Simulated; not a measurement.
Timings for SiH3O: HF and r²SCAN

SiH3O has 5 atoms, and is taken here as neutral and with spin multiplicity 2. A run at the r²SCAN-D4/def2-SVP level (47 basis functions) finished in 3.6 s, on 2 threads of an Intel Xeon at 2.5 GHz (Skylake/Cascade Lake). Every run below took under ten seconds.

Neighbour distances: Si–O 1.51 Å, Si–H 1.46 Å. No bond of normal length joins SiHO, H and H, which come within 0.78 Å. Single points, run with an electronic-structure code. Settings: unrestricted. Hardware for each run: 2 threads of an Intel Xeon at 2.5 GHz (Skylake/Cascade Lake).

Method     Basis                    Energy (hartree)  Wall time  Notes
r²SCAN-D4  def2-SVP (47 functions)  −366.20934        3.6 s      no search from other starts
HF         STO-3G (17 functions)    −361.02629        2.5 s

No cost ratio is given, since the runs differ in settings. ⟨S²⟩ of the unrestricted determinant reaches 1.30, against 0.75 for a pure spin state. A busy host probably lengthened the runs of r²SCAN-D4/def2-SVP and HF/STO-3G.

The r²SCAN-D4/def2-SVP run was launched with:
    dft run input.yaml --threads 2 --pin off --max-ram 4350MiB --events-out events.jsonl --progress --plain --runs-dir runs

Each time is the wall time of a single run on a host shared with other jobs, which makes it rough. The times of the program are those of a development build of December 2026. Unless noted, its times include a search for a lower state from other starts. Results belong to these settings; their convergence is not shown here.
